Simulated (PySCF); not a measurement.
# C4H5N: results and run times by method

C4H5N (SMILES C#CC=NC) has 10 atoms, and is taken here as neutral and with spin multiplicity 1. An NMR calculation at the PBE0/3-21G level (55 basis functions) finished in 2.1 s in PySCF, on 1 thread of an Arm Neoverse V1.

Neighbour distances: C–N 1.26 to 1.42 Å, C–C 1.20 to 1.41 Å, C–H 1.05 to 1.10 Å. NMR calculations, computed with PySCF 2.14.0 (with in-house routines). Settings: density fitting. Each one ran with 1 thread of an Arm Neoverse V1.

| Method | Basis | Mean C shielding (ppm) | Mean H shielding (ppm) | HOMO–LUMO gap (eV) | Wall time |
| --- | --- | --- | --- | --- | --- |
| PBE | ANO-RCC-VDZP (95 functions) | 100.1 | 27.12 | 3.83 | 26 s |
| revPBE | pcSseg-0 (55 functions) | 96.1 | 28.66 | 3.58 | 3.9 s |
| PBE0 | 3-21G (55 functions) | 127.2 | 28.48 | 6.20 | 2.1 s |

No ratio to PBE/ANO-RCC-VDZP is drawn for PBE0/3-21G, since the runs differ in settings.

Each time is the wall time of a single run on a shared host, where other jobs can slow it. Results belong to these settings; their convergence is not shown here.
